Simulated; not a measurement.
# Y3F2 at 2 levels of theory: results, times and hardware

The system is a crystal of composition Y3F2. A run at the r²SCAN level (5 atoms, 12×12×4 k mesh) took 36 s, on 1 thread of an Intel Xeon Platinum 8259CL (Cascade Lake). Every run below took under five minutes.

Cell: 5 atoms, space group P-3m1, edges of 3.704, 3.704 and 9.447 Å, angles of 90°, 90° and 120°, 22.45 Å³ per atom. Single points with forces and stress, run with an electronic-structure code. Settings: a 12×12×4 k mesh; no spin polarisation. Each one ran with 1 thread of an Intel Xeon Platinum 8259CL (Cascade Lake).
- PBE (plane waves to 420 eV with PAW; also bands on a path, DOS, Bader charges and populations): 2.4 min; no gap, pressure 0.0 GPa, largest force 0.002 eV/Å
- r²SCAN (plane waves to 500 eV with PAW): 36 s; no gap, pressure −0.6 GPa, largest force 0.332 eV/Å

No cost ratio is given, since the runs differ in settings.

The r²SCAN run was launched with `dft run input.yaml --threads 1 --pin off --max-ram 2560MiB --backend cpu --events-out ev --progress --plain --runs-dir out`.

Each time is the wall time of a single run on a shared host, where other jobs can slow it. The times of the program are those of a development build of December 2026. Results belong to these settings; their convergence is not shown here.
